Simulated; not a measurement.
# CdGa15As15 at 4 levels of theory: results, times and hardware

The system is a supercell of composition CdGa15As15 with a charge of −1 per cell. A run at the HSE06 level (31 atoms, 1×1×1 shifted k mesh) needed 56 s, on one NVIDIA H100 GPU and 2 threads of an AMD EPYC 7R13 (Zen 3), building on an earlier run.

Cell: 31 atoms, edges of 9.812 Å, angles of 109.5°, 23.46 Å³ per atom. Single points with forces, run with an electronic-structure code. Settings: a 1×1×1 shifted k mesh; spin-polarised; total moment held. Each run used one NVIDIA H100 GPU and 2 threads of an AMD EPYC 7R13 (Zen 3).

| Method | Basis | Gap (eV) | Largest force (eV/Å) | Net moment (μB) | Wall time | Notes |
| --- | --- | --- | --- | --- | --- | --- |
| LDA | PAW (an earlier set), 420 eV | 0.11 | 0.183 | 1.00 | 2.5 s |  |
| PBE | PAW (an earlier set), 550 eV | 0.15 | 0.022 | 1.00 | 4.1 s |  |
| r²SCAN | PAW (an earlier set), 500 eV | 0.27 | 0.236 | 1.00 | 3.6 s |  |
| HSE06 | PAW (an earlier set), 420 eV | – | 0.224 | – | 56 s | started from an earlier run; also populations, field gradients and analysis of states |

No ratio to PBE is drawn for r²SCAN or HSE06, since the runs differ in settings. At one k point in this cell, the results of HSE06 may be off.

Each time is the wall time of a single run on a shared host, where other jobs can slow it. Other jobs may have used the GPU too. The times of the program are those of a development build of December 2026. With spin, its times can include a search for a lower state. Gaps lie between the cell's highest filled and lowest empty level on the k mesh. The 1×1×1 mesh is coarse, and a denser one would cost more. The results hold for the settings shown, and need not be converged.
